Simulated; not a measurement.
AlH3OCl: results and run times by method

AlH3OCl has 6 atoms, and is taken here with a charge of +1 and with spin multiplicity 1. A run at the CCSD(T)/def2-TZVPP level (157 basis functions) finished in 11 s, on 2 threads of an Arm Neoverse V2. Every run below took under a minute.

Neighbour distances include: Al–Cl 2.34 Å, Al–O 1.63 Å, Cl–H 1.30 Å, Al–H 1.55 Å. Single points, computed with an electronic-structure code. Settings: def2-TZVPP (157 functions). Each run used 2 threads of an Arm Neoverse V2.

Method     Energy (hartree)  Correlation energy (hartree)  HOMO–LUMO gap (eV)  Wall time  Notes
PBE-D4     −779.09166        –                             –                   1.1 s
r²SCAN-D4  −779.40418        –                             –                   2.2 s
B3LYP-D4   −779.54399        –                             –                   1.4 s
PBE0-D4    −779.15143        –                             8.71                1.4 s
ωB97M-V    −779.43320        –                             –                   4.7 s
CCSD(T)    −778.44953        −0.55597                      –                   11 s       11 frozen orbitals

At the same numerical settings on the same kind of machine, r²SCAN-D4 took about 2.1 times as long as PBE-D4, ωB97M-V about 4.5 times and CCSD(T) about 10 times.

The CCSD(T) run was launched with:
    dft run in.yaml --threads 2 --pin off --events-out ev --progress --plain --max-ram 4352MiB

Times are wall-clock times, each measured once on a shared host, where other jobs can slow it. The times of the program are those of a development build of December 2026. Unless noted, its times include a search for a lower state from other starts. The results hold for the settings shown, and need not be converged.
